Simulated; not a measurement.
# Timings for RbBrF4: PBE and r²SCAN

The system is a crystal of composition RbBrF4. A relaxation of cell and atoms at the r²SCAN level (12 atoms, 5×5×5 k mesh) needed 1.7 min, on 2 threads of an Intel Xeon Platinum 8488C (Sapphire Rapids), building on an earlier run. Every run below took under five minutes.

Starting cell: 12 atoms, space group I4/mcm, edges of 6.219, 6.219 and 7.115 Å, angles of 64.1°, 64.1° and 90°, 18.03 Å³ per atom. Relaxation of cell and atoms, run with an electronic-structure code. Further output: DOS, Bader charges, populations and fields on a grid. Settings: plane waves to 500 eV with PAW; a 5×5×5 k mesh; no spin polarisation; started from an earlier run. r²SCAN took 1.7 min on 2 threads of an Intel Xeon Platinum 8488C (Sapphire Rapids). Result: relaxed volume 19.61 Å³/atom, gap 3.88 eV.

Starting cell: 12 atoms, space group I4/mcm, edges of 7.292 Å, angles of 128.4°, 128.4° and 76°, 19.31 Å³ per atom. Relaxation of cell and atoms, computed with an electronic-structure code. Settings: plane waves to 420 eV with PAW; a 4×4×4 k mesh; no spin polarisation. PBE took 71 s on 1 thread of an Intel Xeon Platinum 8488C (Sapphire Rapids). Result: relaxed volume 23.79 Å³/atom, gap 3.41 eV.

The r²SCAN run was launched with `dft run input.yaml --threads 2 --pin off --max-ram 3584MiB --backend cpu --events-out ev --progress --plain --runs-dir out`.

Each time is the wall time of a single run on a host shared with other jobs, which makes it rough. The program was a development build of December 2026, and later builds may differ in speed. Gaps are read on the k mesh, which can miss the band edges. The results hold for the settings shown, and need not be converged.
